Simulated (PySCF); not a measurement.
# C5H16OSi2 at 2 levels of theory: results, times and hardware

C5H16OSi2 (SMILES COC[SiH2][Si](C)(C)C) has 24 atoms, and is taken here as neutral and with spin multiplicity 1. An NMR calculation at the mPW1PW91/cc-pVDZ level (200 basis functions) took 64 s in PySCF, on 1 thread of an Arm Neoverse N1.

Neighbour distances include: Si–Si 2.33 Å, Si–C 1.91 to 1.92 Å, C–O 1.40 to 1.42 Å, Si–H 1.47 to 1.48 Å. NMR calculations, run with PySCF 2.14.0 (with in-house routines). Settings: density fitting. Hardware for each run: 1 thread of an Arm Neoverse N1.

| Method | Basis | Mean C shielding (ppm) | Mean H shielding (ppm) | HOMO–LUMO gap (eV) | Wall time |
| --- | --- | --- | --- | --- | --- |
| WP04 | 6-31G* (152 functions) | 162.2 | 31.09 | 6.83 | 45 s |
| mPW1PW91 | cc-pVDZ (200 functions) | 174.3 | 30.12 | 7.40 | 64 s |

No cost ratio is given, since the runs differ in settings.

Each time is the wall time of a single run on a host shared with other jobs, which makes it rough. The results hold for the settings shown, and need not be converged.
